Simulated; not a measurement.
# Timings for AlBGeSiH6O: PBEsol and r²SCAN0

AlBGeSiH6O has 11 atoms, and is taken here as neutral and with spin multiplicity 3, which need not be its ground state. A run at the r²SCAN0-D4/ANO-RCC-VTZP level (255 basis functions) needed 6.6 min, on 4 threads of an AMD EPYC 7R43 (Zen 3).

Neighbour distances include: Ge–Si 2.39 Å, Al–Si 2.63 Å, Si–O 1.68 Å, Al–O 1.74 Å. Single points, computed with an electronic-structure code. Settings: unrestricted. Each run used 4 threads of an AMD EPYC 7R43 (Zen 3).

| Method | Basis | Energy (hartree) | Dipole (D) | Wall time | Notes |
| --- | --- | --- | --- | --- | --- |
| PBEsol-D3(BJ)-ATM | def2-mTZVP (141 functions) | −2708.96660 | – | 4.0 s |  |
| r²SCAN0-D4 | ANO-RCC-VTZP (255 functions) | −2735.40239 | 1.29 | 6.6 min | also forces |

No ratio is drawn from the two times, since the runs differ in settings.

The r²SCAN0-D4/ANO-RCC-VTZP run was launched with `dft run in.yaml --threads 4 --pin off --events-out ev --progress --plain --max-ram 10444MiB`.

Each time is the wall time of a single run on a shared host, where other jobs can slow it. The program was a development build of December 2026, and later builds may differ in speed. Unless noted, its times include a search for a lower state from other starts. The results hold for the settings shown, and need not be converged.
